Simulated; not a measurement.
# How long does CCSD(T) take for C3HN3O?

C3HN3O (SMILES N#Cc1ncon1) has 8 atoms, and is taken here as neutral and with spin multiplicity 1. A run at the CCSD(T)/def2-SVP level (103 basis functions) needed 10 s, on 2 threads of an Intel Xeon at 2.7 GHz. Every run below took under a minute.

Neighbour distances include: N–O 1.38 Å, C–O 1.34 Å, C–N 1.16 to 1.37 Å, C–C 1.43 Å. Single points, computed with an electronic-structure code. Hardware for each run: 2 threads of an Intel Xeon at 2.7 GHz.
- MP2 (def2-TZVPP, 231 functions; 7 frozen orbitals): 6.0 s; energy −353.71315 hartree, correlation energy −1.26485 hartree
- CCSD(T) (def2-SVP, 103 functions; 7 frozen orbitals): 10 s; energy −353.12340 hartree, correlation energy −1.09257 hartree

No ratio is drawn from the two times, since the runs differ in settings.

Another geometry was used too. Neighbour distances include: N–O 1.35 Å, C–O 1.33 Å, C–N 1.14 to 1.37 Å, C–C 1.41 Å. Single point, run with an electronic-structure code. Settings: def2-SVP (103 functions); no search from other starts. r²SCAN-D4 took 1.6 s on 2 threads of an Intel Xeon at 2.7 GHz. Result: energy −353.86071 hartree.

The CCSD(T)/def2-SVP run was launched with `dft run input.yaml --threads 2 --pin off --max-ram 4350MiB --events-out events.jsonl --progress --plain --runs-dir runs`.

Times are wall-clock times, each measured once on a host shared with other jobs, which makes it rough. The program was a development build of December 2026, and later builds may differ in speed. Unless noted, its times include a search for a lower state from other starts. Results belong to these settings; their convergence is not shown here.
